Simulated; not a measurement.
# AlSiHO3 at 4 levels of theory: results, times and hardware

AlSiHO3 (SMILES [OH][Al-]12[O][Si+]1[O]2) has 6 atoms, and is taken here as neutral and with spin multiplicity 1. A run at the MP2/def2-TZVPP level (191 basis functions) finished in 12 s, on 1 thread of an AMD EPYC (Zen 3). Every run below took under a minute.

Neighbour distances: Al–Si 2.45 Å, Si–O 1.71 Å, Al–O 1.68 to 1.75 Å, O–H 0.96 Å. Single points, computed with an electronic-structure code. Each one ran with 1 thread of an AMD EPYC (Zen 3).
- PBE0 (def2-TZVPD, 215 functions; also forces): 25 s; energy −758.04665 hartree, HOMO–LUMO gap 5.92 eV, dipole 2.34 D
- MP2 (def2-TZVPP, 191 functions; 13 frozen orbitals): 12 s; energy −757.22841 hartree, correlation energy −0.87624 hartree
- CCSD(T) (def2-SVP, 83 functions; 13 frozen orbitals): 11 s; energy −756.58167 hartree, correlation energy −0.72163 hartree

No ratio to PBE0/def2-TZVPD is drawn for MP2/def2-TZVPP or CCSD(T)/def2-SVP, since the runs differ in settings.

Another geometry was used too. Neighbour distances: Al–Si 2.43 Å, Si–O 1.68 Å, Al–O 1.63 to 1.74 Å, O–H 0.94 Å. Single point, run with an electronic-structure code. Settings: def2-SVP (83 functions); no search from other starts. r²SCAN-D4 took 4.8 s on 1 thread of an AMD EPYC (Zen 3). Result: energy −757.87745 hartree, HOMO–LUMO gap 4.37 eV.

The MP2/def2-TZVPP run was launched with `dft run input.yaml --threads 1 --pin off --max-ram 2610MiB --events-out events.jsonl --progress --plain --runs-dir runs`.

Each time is the wall time of a single run on a shared host, where other jobs can slow it. The times of the program are those of a development build of December 2026. Unless noted, its times include a search for a lower state from other starts. The results hold for the settings shown, and need not be converged.
